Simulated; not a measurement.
# The cost of calculations on W3S6

W3S6 has 9 atoms, and is taken here with a charge of +1 and with spin multiplicity 2. A run at the MP2/def2-SVP level (204 basis functions) finished in 26 s, on 4 threads of an AMD EPYC 7R43 (Zen 3), building on an earlier run.

Neighbour distances: W–W 2.25 to 3.05 Å, W–S 2.10 to 2.51 Å, S–S 2.10 Å. Single points, run with an electronic-structure code. Settings: unrestricted; no search from other starts; core potential. Each one ran with 4 threads of an AMD EPYC 7R43 (Zen 3).

| Method | Basis | Energy (hartree) | Correlation energy (hartree) | Wall time | Notes |
| --- | --- | --- | --- | --- | --- |
| BLYP-D4 | def2-TZVP (342 functions) | −2590.60618 | – | 32 s | started from an earlier run |
| PBE-D4 | def2-TZVP (342 functions) | −2589.76912 | – | 26 s | started from an earlier run |
| r²SCAN-D4 | def2-TZVP (342 functions) | −2590.56536 | – | 67 s | started from an earlier run |
| PBE0-D4 | def2-TZVP (342 functions) | −2589.75851 | – | 58 s | started from an earlier run |
| PBE0-DH | def2-SVPD (267 functions) | −2588.53015 | – | 4.0 min | 30 frozen orbitals; also forces |
| MP2 | def2-SVP (204 functions) | −2585.26093 | −1.73337 | 26 s | 30 frozen orbitals; started from an earlier run |

No ratio to PBE-D4/def2-TZVP is drawn for the higher levels, because of different settings or a start from an earlier run. ⟨S²⟩ of the unrestricted determinant reaches 3.59, against 0.75 for a pure spin state.

The MP2/def2-SVP run was launched with `dft run in.yaml --threads 4 --pin off --events-out ev --progress --plain --max-ram 6963MiB`.

Each time is the wall time of a single run on a host shared with other jobs, which makes it rough. The program was a development build of December 2026, and later builds may differ in speed. The results hold for the settings shown, and need not be converged.
